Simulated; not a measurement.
# The cost of calculations on BSi3H9

BSi3H9 has 13 atoms, and is taken here with a charge of +1 and with spin multiplicity 2. A run at the CCSD(T)/def2-TZVP level (196 basis functions) took 4.2 s, on one NVIDIA H100 GPU and 2 threads of an AMD EPYC 7R13 (Zen 3), building on an earlier run.

Neighbour distances: B–Si 2.01 Å, Si–H 1.50 Å. Single points, computed with an electronic-structure code. Settings: def2-TZVP (196 functions); unrestricted; no search from other starts; started from an earlier run.

| Method | Energy (hartree) | Correlation energy (hartree) | Wall time | Hardware | Notes |
| --- | --- | --- | --- | --- | --- |
| PBE-D4 | −897.85689 | – | 11 s | 2 threads, AMD EPYC 7R13 (Zen 3) |  |
| r²SCAN-D4 | −898.25477 | – | 20 s | 2 threads, AMD EPYC 7R13 (Zen 3) |  |
| PBE0-D4 | −897.94785 | – | 15 s | 2 threads, AMD EPYC 7R13 (Zen 3) |  |
| CCSD(T) | −896.89733 | −0.53400 | 4.2 s | 1 × NVIDIA H100 + 2 threads, AMD EPYC 7R13 (Zen 3) | 16 frozen orbitals |

No ratio to PBE-D4 is drawn for r²SCAN-D4, PBE0-D4 or CCSD(T), because of different hardware or settings or a start from an earlier run.

The CCSD(T) run was launched with `dft run in.yaml --threads 2 --pin off --events-out ev --progress --plain --max-ram 20480MiB --backend cuda --devices 0, --max-vram 18GiB`.

Each time is the wall time of a single run on a host shared with other jobs, which makes it rough. Other jobs may have used the GPU too. The times of the program are those of a development build of December 2026. The results hold for the settings shown, and need not be converged.
